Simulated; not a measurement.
CH5MoNOS: results and run times by method

CH5MoNOS has 10 atoms, and is taken here with a charge of +1 and with spin multiplicity 2. A run at the CCSD(T)/def2-TZVPP level (261 basis functions) needed 38 s, on one NVIDIA H100 GPU and 2 threads of an AMD EPYC 7R13 (Zen 3). Every run below took under five minutes.

Neighbour distances include: Mo–S 2.11 Å, Mo–O 1.67 Å, Mo–N 1.91 Å, Mo–C 2.10 Å. Single points, computed with an electronic-structure code. Settings: unrestricted; core potential.

Method     Basis                       Energy (hartree)  Correlation energy (hartree)  Wall time  Hardware                                            Notes
PBE-D4     def2-TZVPP (261 functions)  −637.06517        –                             17 s       2 threads, AMD EPYC 7R13 (Zen 3)
r²SCAN-D4  def2-TZVPP (261 functions)  −637.30849        –                             31 s       2 threads, AMD EPYC 7R13 (Zen 3)
B3LYP-D4   def2-TZVPP (261 functions)  −637.42613        –                             22 s       2 threads, AMD EPYC 7R13 (Zen 3)
PBE0-D4    def2-TZVPP (261 functions)  −637.02468        –                             21 s       2 threads, AMD EPYC 7R13 (Zen 3)
ωB97M-V    def2-TZVPP (261 functions)  −637.16442        –                             96 s       2 threads, AMD EPYC 7R13 (Zen 3)
B2PLYP     def2-TZVPP (261 functions)  −637.03976        –                             60 s       2 threads, AMD EPYC 7R13 (Zen 3)                    8 frozen orbitals
MP2        def2-QZVPP (472 functions)  −636.44370        −1.44439                      12 s       1 × NVIDIA H100 + 2 threads, AMD EPYC 7R13 (Zen 3)  8 frozen orbitals
CCSD(T)    def2-TZVPP (261 functions)  −636.39937        −1.42437                      38 s       1 × NVIDIA H100 + 2 threads, AMD EPYC 7R13 (Zen 3)  8 frozen orbitals

No ratio to PBE-D4/def2-TZVPP is drawn for the higher levels, because of different hardware or settings or searches for a lower state. ⟨S²⟩ of the unrestricted determinant reaches 1.13, against 0.75 for a pure spin state. The T1 diagnostic reaches 0.047, so coupled cluster is less dependable here than usual.

The CCSD(T)/def2-TZVPP run was launched with:
    dft run in.yaml --threads 2 --pin off --events-out ev --progress --plain --max-ram 22528MiB --backend cuda --devices 0, --max-vram 18GiB

Each time is the wall time of a single run on a host shared with other jobs, which makes it rough. Other jobs may have used the GPU too. The program was a development build of December 2026, and later builds may differ in speed. Unless noted, its times include a search for a lower state from other starts. Results belong to these settings; their convergence is not shown here.
